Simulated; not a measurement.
# How long does CCSD(T) take for C5?

C5 has 5 atoms, and is taken here as neutral and with spin multiplicity 5, which need not be its ground state. A run at the CCSD(T)/def2-TZVPP level (155 basis functions) needed 47 s, on 4 threads of an Arm Neoverse V2, building on an earlier run. Every run below took under a minute.

Neighbour distances: C–C 1.27 to 1.31 Å. Single points, computed with an electronic-structure code. Settings: unrestricted; no search from other starts. Hardware for each run: 4 threads of an Arm Neoverse V2.

| Method | Basis | Energy (hartree) | Correlation energy (hartree) | Wall time | Notes |
| --- | --- | --- | --- | --- | --- |
| LDA | def2-TZVP (155 functions) | −188.38417 | – | 0.70 s | started from an earlier run |
| PBE-D4 | def2-TZVP (155 functions) | −189.92115 | – | 1.5 s | started from an earlier run |
| r²SCAN-D4 | def2-TZVP (155 functions) | −190.06553 | – | 2.9 s | started from an earlier run |
| HF | STO-3G (25 functions) | −186.69233 | – | 0.15 s |  |
| BHLYP-D4 | def2-TZVP (155 functions) | −190.04544 | – | 1.8 s | started from an earlier run |
| HSE06-D4 | def2-TZVP (155 functions) | −189.91385 | – | 1.9 s | started from an earlier run |
| PBE0-D4 | def2-TZVP (155 functions) | −189.92416 | – | 1.7 s | started from an earlier run |
| B2PLYP | def2-TZVP (155 functions) | −189.98133 | – | 2.3 s | 5 frozen orbitals; started from an earlier run |
| MP2 | def2-TZVP (155 functions) | −189.61452 | −0.52260 | 1.1 s | 5 frozen orbitals; started from an earlier run |
| RPA@PBE | def2-TZVP (155 functions) | −190.00831 | −1.01154 | 2.3 s | 5 frozen orbitals; started from an earlier run |
| CCSD(T) | def2-TZVPP (155 functions) | −189.71958 | −0.62766 | 47 s | 5 frozen orbitals; started from an earlier run |

No ratio to PBE-D4/def2-TZVP is drawn for the higher levels, because of different settings or a start from an earlier run. ⟨S²⟩ of the unrestricted determinant reaches 7.26, against 6.00 for a pure spin state. The T1 diagnostic reaches 0.055, so coupled cluster is less dependable here than usual.

The CCSD(T)/def2-TZVPP run was launched with `dft run in.yaml --threads 4 --pin off --events-out ev --progress --plain --max-ram 3916MiB`.

Each time is the wall time of a single run on a host shared with other jobs, which makes it rough. The times of the program are those of a development build of December 2026. The results hold for the settings shown, and need not be converged.
